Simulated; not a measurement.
# What LDA and r²SCAN cost for Mo14Pd

The system is a supercell of composition Mo14Pd. A run at the r²SCAN level (15 atoms, 3×3×3 k mesh) finished in 13 s, on 8 threads of an Intel Xeon Platinum 8375C (Ice Lake).

Cell: 15 atoms, edges of 6.323 Å, angles of 90°, 16.85 Å³ per atom. Single points with forces, run with an electronic-structure code. Settings: a 3×3×3 k mesh; no spin polarisation. Each run used 8 threads of an Intel Xeon Platinum 8375C (Ice Lake).
- LDA (plane waves to 420 eV with PAW (an earlier set)): 5.0 s; no gap, largest force 0.107 eV/Å
- PBEsol (plane waves to 420 eV with PAW (an earlier set)): 5.9 s; no gap, largest force 0.062 eV/Å
- r²SCAN (plane waves to 500 eV with PAW (an earlier set)): 13 s; no gap, largest force 0.086 eV/Å

No ratio to LDA is drawn for r²SCAN, since the runs differ in settings.

The r²SCAN run was launched with `dft run input.yaml --threads 8 --pin off --max-ram 18841MiB --backend cpu --events-out ev --progress --plain --runs-dir out`.

Each time is the wall time of a single run on a shared host, where other jobs can slow it. The times of the program are those of a development build of December 2026. The results hold for the settings shown, and need not be converged.
